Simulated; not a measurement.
Timings for CH6Cl2SSi2: PBE, CCSD(T) and more

CH6Cl2SSi2 (SMILES C[SiH](Cl)S[SiH2]Cl) has 12 atoms, and is taken here as neutral and with spin multiplicity 1. A run at the CCSD(T)/def2-TZVPP level (325 basis functions) needed 3.7 s, on one NVIDIA H100 GPU and 2 threads of an AMD EPYC 7R13 (Zen 3). Every run below took under ten seconds.

Neighbour distances include: Si–Cl 2.05 Å, Si–S 2.12 to 2.14 Å, Si–C 1.85 Å, Si–H 1.48 Å. Single points, run with an electronic-structure code. Each one ran with one NVIDIA H100 GPU and 2 threads of an AMD EPYC 7R13 (Zen 3).

Method     Basis                       Energy (hartree)  Correlation energy (hartree)  HOMO–LUMO gap (eV)  Dipole (D)  Wall time  Notes
PBE-D4     def2-TZVPP (325 functions)  −1938.65211       –                             5.58                2.22        2.2 s      also forces
r²SCAN-D4  def2-TZVPP (325 functions)  −1939.39034       –                             6.21                2.33        2.7 s      also forces
B3LYP-D4   def2-TZVPP (325 functions)  −1939.66073       –                             7.24                2.33        2.4 s      also forces
PBE0-D4    def2-TZVPP (325 functions)  −1938.82730       –                             7.68                –           2.0 s
ωB97X-V    def2-TZVPP (325 functions)  −1939.25240       –                             12.11               –           2.8 s
B2PLYP     def2-TZVPP (325 functions)  −1938.87832       –                             –                   –           2.3 s      26 frozen orbitals
MP2        def2-QZVPP (587 functions)  −1937.13250       −1.06100                      –                   –           3.8 s      26 frozen orbitals
CCSD(T)    def2-TZVPP (325 functions)  −1937.11562       −1.10060                      –                   –           3.7 s      26 frozen orbitals

No ratio to PBE-D4/def2-TZVPP is drawn for the higher levels, because of different settings or a GPU on a shared host.

The CCSD(T)/def2-TZVPP run was launched with:
    dft run in.yaml --threads 2 --pin off --events-out ev --progress --plain --max-ram 22528MiB --backend cuda --devices 0, --max-vram 18GiB

Each time is the wall time of a single run on a shared host, where other jobs can slow it. Other jobs may have used the GPU too. The times of the program are those of a development build of December 2026. Unless noted, its times include a search for a lower state from other starts. Results belong to these settings; their convergence is not shown here.
